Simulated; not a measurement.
# What HF and r²SCAN cost for BeAlBSiH4

BeAlBSiH4 has 8 atoms, and is taken here as neutral and with spin multiplicity 1. A run at the r²SCAN-D4/def2-SVP level (79 basis functions) finished in 2.1 s, on 1 thread of an Arm Neoverse V2. Every run below took under ten seconds.

Neighbour distances include: Al–Si 2.74 Å, B–Si 1.84 Å, Al–B 2.05 Å, Be–Al 2.26 Å. Single points, run with an electronic-structure code. Hardware for each run: 1 thread of an Arm Neoverse V2.
- r²SCAN-D4 (def2-SVP, 79 functions; no search from other starts): 2.1 s; energy −573.48806 hartree
- HF (STO-3G, 32 functions): 0.14 s; energy −565.52430 hartree

No ratio is drawn from the two times, since the runs differ in settings.

The r²SCAN-D4/def2-SVP run was launched with `dft run input.yaml --threads 1 --pin off --max-ram 2610MiB --events-out events.jsonl --progress --plain --runs-dir runs`.

Each time is the wall time of a single run on a host shared with other jobs, which makes it rough. The program was a development build of December 2026, and later builds may differ in speed. Unless noted, its times include a search for a lower state from other starts. The results hold for the settings shown, and need not be converged.
